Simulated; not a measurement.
C2H6MgN: results and run times by method

C2H6MgN (SMILES C[N](C)[Mg]) has 10 atoms, and is taken here as neutral and with spin multiplicity 2. A run at the CCSD(T)/def2-TZVPP level (209 basis functions) finished in 5.8 min, on 4 threads of an Arm Neoverse V1. Every run below took under ten minutes.

Neighbour distances: Mg–N 1.91 Å, C–N 1.44 Å, C–H 1.10 Å. Single points, run with an electronic-structure code. Settings: unrestricted. Each one ran with 4 threads of an Arm Neoverse V1.

Method      Basis                       Energy (hartree)  Correlation energy (hartree)  Dipole (D)  Wall time  Notes
LDA         def2-TZVPP (209 functions)  −332.51517        –                             –           2.3 s
revPBE-D4   def2-TZVPP (209 functions)  −334.61074        –                             –           4.2 s
B97M-V      def2-TZVPP (209 functions)  −334.61462        –                             –           19 s
r²SCAN-D4   def2-TZVPP (209 functions)  −334.56423        –                             1.40        9.5 s      also forces
HSE06-D4    def2-TZVPP (209 functions)  −334.39399        –                             –           4.9 s
PBE0-D4     def2-TZVPP (209 functions)  −334.40795        –                             –           4.3 s
r²SCANh-D4  def2-TZVPP (209 functions)  −334.55609        –                             –           8.5 s
PBE-QIDH    def2-TZVPP (209 functions)  −334.34829        –                             –           8.0 s      4 frozen orbitals
MP2         def2-QZVPP (414 functions)  −334.15545        −0.82702                      –           40 s       4 frozen orbitals
RPA@PBE     def2-TZVPP (209 functions)  −334.50646        −1.23390                      –           9.0 s      4 frozen orbitals
CCSD(T)     def2-TZVPP (209 functions)  −334.12659        −0.81411                      –           5.8 min    4 frozen orbitals

No ratio to LDA/def2-TZVPP is drawn for the higher levels, because of different settings or searches for a lower state.

The CCSD(T)/def2-TZVPP run was launched with:
    dft run in.yaml --threads 4 --pin off --events-out ev --progress --plain --max-ram 10444MiB

Each time is the wall time of a single run on a shared host, where other jobs can slow it. The program was a development build of December 2026, and later builds may differ in speed. Unless noted, its times include a search for a lower state from other starts. The results hold for the settings shown, and need not be converged.
